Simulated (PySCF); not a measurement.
# What CAM-B3LYP and PBE0 cost for C2H12Ge2OSi

C2H12Ge2OSi (SMILES C[CH]([GeH3])[GeH2][O][SiH3]) has 18 atoms, and is taken here as neutral and with spin multiplicity 1. An NMR calculation at the PBE0/pcSseg-1 level (217 basis functions) took 38 s in PySCF, on 1 thread of an Arm Neoverse V2. Every run below took under a minute.

Neighbour distances include: Ge–O 1.79 Å, Ge–C 1.95 to 1.97 Å, Si–O 1.66 Å, C–C 1.53 Å. NMR calculations, computed with PySCF 2.14.0 (with in-house routines). Settings: pcSseg-1 (217 functions); density fitting. Each one ran with 1 thread of an Arm Neoverse V2.

| Method | Mean C shielding (ppm) | Mean H shielding (ppm) | HOMO–LUMO gap (eV) | Wall time | Notes |
| --- | --- | --- | --- | --- | --- |
| CAM-B3LYP | 174.4 | 27.94 | 10.35 | 51 s |  |
| PBE0 | 176.2 | 27.79 | 7.90 | 38 s | continuum solvent, dichloromethane; also field gradients |

No cost ratio is given, since the runs differ in settings.

Times are wall-clock times, each measured once on a host shared with other jobs, which makes it rough. The results hold for the settings shown, and need not be converged.
